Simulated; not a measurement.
# Timings for CH4BF3O: BLYP, CCSD(T) and more

CH4BF3O (SMILES C[OH+][B-](F)(F)F) has 10 atoms, and is taken here as neutral and with spin multiplicity 1. A run at the CCSD(T)/def2-TZVPP level (242 basis functions) finished in 3.9 min, on 4 threads of an Arm Neoverse V2. Every run below took under five minutes.

Neighbour distances include: C–O 1.44 Å, B–F 1.35 to 1.36 Å, B–O 1.69 Å, O–H 0.96 Å. Single points, computed with an electronic-structure code. Each one ran with 4 threads of an Arm Neoverse V2.

| Method | Basis | Energy (hartree) | Correlation energy (hartree) | HOMO–LUMO gap (eV) | Dipole (D) | Wall time | Notes |
| --- | --- | --- | --- | --- | --- | --- | --- |
| BLYP-D4 | def2-TZVPP (242 functions) | −440.43932 | – | 7.41 | – | 1.8 s |  |
| revPBE-D4 | def2-TZVPP (242 functions) | −440.35779 | – | 7.49 | – | 1.6 s |  |
| B97M-V | def2-TZVPP (242 functions) | −440.37969 | – | 8.46 | – | 8.5 s |  |
| r²SCAN-D4 | def2-TZVPP (242 functions) | −440.30320 | – | 8.69 | 5.31 | 3.8 s | also forces |
| HF | cc-pVTZ (236 functions) | −438.42890 | – | – | 5.57 | 2.1 s | also forces |
| HSE06-D4 | def2-TZVPP (242 functions) | −440.03450 | – | 9.63 | – | 2.6 s |  |
| PBE0-D4 | def2-TZVPP (242 functions) | −440.05419 | – | 10.41 | – | 2.4 s |  |
| r²SCANh-D4 | def2-TZVPP (242 functions) | −440.28139 | – | 9.73 | – | 4.2 s |  |
| B2PLYP | def2-TZVPP (242 functions) | −440.23704 | – | – | – | 4.6 s | 6 frozen orbitals |
| MP2 | def2-QZVPP (462 functions) | −439.85230 | −1.38120 | – | – | 19 s | 6 frozen orbitals |
| RPA@PBE | def2-TZVPP (242 functions) | −440.32319 | −1.94054 | – | – | 5.5 s | 6 frozen orbitals |
| CCSD(T) | def2-TZVPP (242 functions) | −439.78108 | −1.32950 | – | – | 3.9 min | 6 frozen orbitals |

On like hardware and at like settings, B2PLYP/def2-TZVPP took about 2.6 times as long as BLYP-D4/def2-TZVPP, RPA@PBE/def2-TZVPP about 3.1 times and CCSD(T)/def2-TZVPP about 130 times. No ratio to BLYP-D4/def2-TZVPP is drawn for r²SCAN-D4/def2-TZVPP or MP2/def2-QZVPP, since the runs differ in settings.

The CCSD(T)/def2-TZVPP run was launched with `dft run in.yaml --threads 4 --pin off --events-out ev --progress --plain --max-ram 10444MiB`.

Times are wall-clock times, each measured once on a host shared with other jobs, which makes it rough. The program was a development build of December 2026, and later builds may differ in speed. Unless noted, its times include a search for a lower state from other starts. Results belong to these settings; their convergence is not shown here.
